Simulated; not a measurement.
# How long does r²SCAN take for NiS?

The system is a crystal of composition NiS. A run at the r²SCAN level (4 atoms, 10×10×8 k mesh) took 63 s, on 1 thread of an Arm Neoverse N1. Every run below took under five minutes.

Starting cell: 4 atoms, space group P4/nmm, edges of 3.779, 3.779 and 5.097 Å, angles of 90°, 18.19 Å³ per atom. Relaxation of cell and atoms, computed with an electronic-structure code. Settings: plane waves to 420 eV with PAW; a 10×10×8 k mesh; no spin polarisation. PBE took 2.2 min on 1 thread of an Arm Neoverse N1. Result: relaxed volume 18.61 Å³/atom, no gap.

Another cell: 4 atoms, space group P4/nmm, edges of 3.781, 3.781 and 5.208 Å, angles of 90°, 18.61 Å³ per atom. Single point with forces and stress, run with an electronic-structure code. Settings: plane waves to 500 eV with PAW; a 10×10×8 k mesh; no spin polarisation. r²SCAN took 63 s on 1 thread of an Arm Neoverse N1. Result: no gap, pressure −2.7 GPa, largest force 0.301 eV/Å.

The r²SCAN run was launched with `dft run input.yaml --threads 1 --pin off --max-ram 2560MiB --backend cpu --events-out ev --progress --plain --runs-dir out`.

Times are wall-clock times, each measured once on a host shared with other jobs, which makes it rough. The program was a development build of December 2026, and later builds may differ in speed. The results hold for the settings shown, and need not be converged.
